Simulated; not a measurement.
# The cost of calculations on Rb3H2

Rb3H2 has 5 atoms, and is taken here with a charge of +1 and with spin multiplicity 1. A run at the CCSD(T)/def2-TZVPP level (148 basis functions) needed 17 s, on 4 threads of an Arm Neoverse V2, building on an earlier run. Every run below took under a minute.

Neighbour distances: Rb–Rb 5.19 Å, Rb–H 2.51 to 2.67 Å. Single points, computed with an electronic-structure code. Settings: no search from other starts. Hardware for each run: 4 threads of an Arm Neoverse V2.

| Method | Basis | Energy (hartree) | Correlation energy (hartree) | HOMO–LUMO gap (eV) | Wall time | Notes |
| --- | --- | --- | --- | --- | --- | --- |
| BLYP-D4 | def2-TZVP (111 functions) | −73.23818 | – | 2.47 | 1.4 s | core potential; started from an earlier run |
| PBE-D3(BJ) | STO-3G (68 functions) | −8726.89988 | – | – | 0.80 s | also forces |
| r²SCAN-D4 | def2-TZVP (111 functions) | −73.37544 | – | 3.45 | 2.0 s | core potential; started from an earlier run |
| HF | def2-TZVP (111 functions) | −72.43811 | – | 7.77 | 0.30 s | core potential; started from an earlier run |
| HSE06-D4 | def2-TZVP (111 functions) | −73.32089 | – | 3.39 | 1.4 s | core potential; started from an earlier run |
| LC-ωPBE | def2-TZVP (111 functions) | −73.42538 | – | 7.80 | 1.2 s | core potential; started from an earlier run |
| r²SCAN0-D4 | def2-TZVP (111 functions) | −73.33268 | – | 4.65 | 2.4 s | core potential; started from an earlier run |
| MP2 | def2-TZVP (111 functions) | −72.66922 | −0.23111 | – | 0.40 s | no frozen orbitals; core potential; started from an earlier run |
| RPA@PBE | def2-TZVP (111 functions) | −72.83898 | −0.41324 | – | 1.9 s | no frozen orbitals; core potential; started from an earlier run |
| CCSD(T) | def2-TZVPP (148 functions) | −72.81499 | −0.37631 | – | 17 s | no frozen orbitals; core potential; started from an earlier run |

No ratio to PBE-D3(BJ)/STO-3G is drawn for the higher levels, since the runs differ in settings.

The CCSD(T)/def2-TZVPP run was launched with `dft run in.yaml --threads 4 --pin off --events-out ev --progress --plain --max-ram 3916MiB`.

Each time is the wall time of a single run on a host shared with other jobs, which makes it rough. The times of the program are those of a development build of December 2026. Results belong to these settings; their convergence is not shown here.
